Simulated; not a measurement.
# What r²SCAN and CCSD(T) cost for GaNH3O

GaNH3O (SMILES [NH2][Ga+][OH]) has 6 atoms, and is taken here with a charge of +1 and with spin multiplicity 1. A run at the CCSD(T)/def2-TZVPP level (152 basis functions) needed 39 s, on 1 thread of an Intel Xeon Platinum 8259CL (Cascade Lake).

Neighbour distances: Ga–O 1.71 Å, Ga–N 1.75 Å, O–H 0.97 Å, N–H 1.02 Å. Single points, computed with an electronic-structure code. Each run used 1 thread of an Intel Xeon Platinum 8259CL (Cascade Lake).

| Method | Basis | Energy (hartree) | Correlation energy (hartree) | HOMO–LUMO gap (eV) | Wall time | Notes |
| --- | --- | --- | --- | --- | --- | --- |
| PBE0 | def2-TZVPD (158 functions) | −2056.04785 | – | 6.26 | 7.5 s | also forces |
| CCSD(T) | def2-TZVPP (152 functions) | −2054.82965 | −0.68648 | – | 39 s | 11 frozen orbitals |

No cost ratio is given, since the runs differ in settings.

Another geometry was used too. Neighbour distances: Ga–O 1.70 Å, Ga–N 1.85 Å, O–H 0.97 Å, N–H 1.03 Å. Single point, run with an electronic-structure code. Settings: def2-SVP (75 functions); no search from other starts. r²SCAN-D4 took 1.6 s on 1 thread of an Intel Xeon Platinum 8259CL (Cascade Lake). Result: energy −2055.95372 hartree, HOMO–LUMO gap 4.12 eV.

The CCSD(T)/def2-TZVPP run was launched with `dft run input.yaml --threads 1 --pin off --max-ram 2610MiB --events-out events.jsonl --progress --plain --runs-dir runs`.

Times are wall-clock times, each measured once on a host shared with other jobs, which makes it rough. The program was a development build of December 2026, and later builds may differ in speed. Unless noted, its times include a search for a lower state from other starts. The results hold for the settings shown, and need not be converged.
